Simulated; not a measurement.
# What PBE and CCSD(T) cost for C8H23NSn

C8H23NSn has 33 atoms, and is taken here as neutral and with spin multiplicity 1. A run at the CCSD(T)/def2-TZVP level (454 basis functions) finished in 51 s, on one NVIDIA H100 GPU and 4 threads of an AMD EPYC 7R13 (Zen 3). Every run below took under a minute.

Neighbour distances: Sn–C 2.17 to 2.18 Å, C–C 1.52 Å, N–H 1.02 Å, C–H 1.10 Å. No bond of normal length joins C8H20Sn and NH3, which come within 2.56 Å. Single points, computed with an electronic-structure code. Settings: core potential. Hardware for each run: one NVIDIA H100 GPU and 4 threads of an AMD EPYC 7R13 (Zen 3).

| Method | Basis | Energy (hartree) | Dipole (D) | Wall time | Notes |
| --- | --- | --- | --- | --- | --- |
| LDA | def2-TZVPP | −584.02958 | 2.71 | 2.8 s | also forces |
| PBE-D4 | def2-TZVPP | −587.37616 | 2.67 | 2.9 s | also forces |
| B97M-V | def2-TZVPP | −587.89090 | 2.71 | 5.1 s | also forces |
| r²SCAN-D4 | def2-TZVPP | −587.74003 | 2.71 | 3.5 s | also forces |
| B3LYP-D4 | def2-TZVPP | −588.03098 | 2.71 | 3.3 s | also forces |
| PBE0-D4 | def2-TZVPP | −587.45331 | 2.72 | 3.3 s | also forces |
| ωB97M-V | def2-TZVPP | −587.61303 | 2.74 | 5.4 s | also forces |
| B2PLYP | def2-TZVPP | −587.31549 | – | 4.2 s |  |
| MP2 | def2-TZVPP | −586.26532 | – | 2.7 s |  |
| CCSD(T) | def2-TZVP (454 functions) | −586.37723 | – | 51 s |  |

No ratio to PBE-D4/def2-TZVPP is drawn for the higher levels, because of different settings or a GPU on a shared host.

Each time is the wall time of a single run on a shared host, where other jobs can slow it. Other jobs may have used the GPU too. The times of the program are those of a development build of December 2026. Unless noted, its times include a search for a lower state from other starts. The results hold for the settings shown, and need not be converged.
